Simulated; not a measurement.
# The cost of calculations on C36H26O12S8

C36H26O12S8 (SMILES Sc1sc(-c2sc(-c3sc(-c4sc(-c5sc(-c6sc(S)c7c6OCCO7)c6c5OCCO6)c5c4OCCO5)c4c3OCCO4)c3c2OCCO3)c2c1OCCO2) has 82 atoms, and is taken here as neutral and with spin multiplicity 3, which need not be its ground state. A run at the PBE0-D4/def2-TZVP level (1940 basis functions) needed 52 s, on one NVIDIA H100 GPU and 11 threads of an AMD EPYC 7R13 (Zen 3). Every run below took under a minute.

Neighbour distances include: C–S 1.75 to 1.76 Å, C–O 1.36 to 1.43 Å, C–C 1.39 to 1.52 Å, S–H 1.37 Å. Single points, computed with an electronic-structure code. Settings: def2-TZVP (1940 functions); unrestricted; no search from other starts; density fitting. Each run used one NVIDIA H100 GPU and 11 threads of an AMD EPYC 7R13 (Zen 3).
- PBE-D4 (started from an earlier run): 22 s; energy −5472.65426 hartree
- PBE0-D4: 52 s; energy −5472.92741 hartree

No cost ratio is given, since the runs differ in settings.

The PBE0-D4 run was launched with `dft run in.yaml --threads 11 --pin off --events-out ev --progress --plain --max-ram 174080MiB --backend cuda --devices 0, --max-vram 75GiB`.

Times are wall-clock times, each measured once on a host shared with other jobs, which makes it rough. The times of the program are those of a development build of December 2026. Results belong to these settings; their convergence is not shown here.
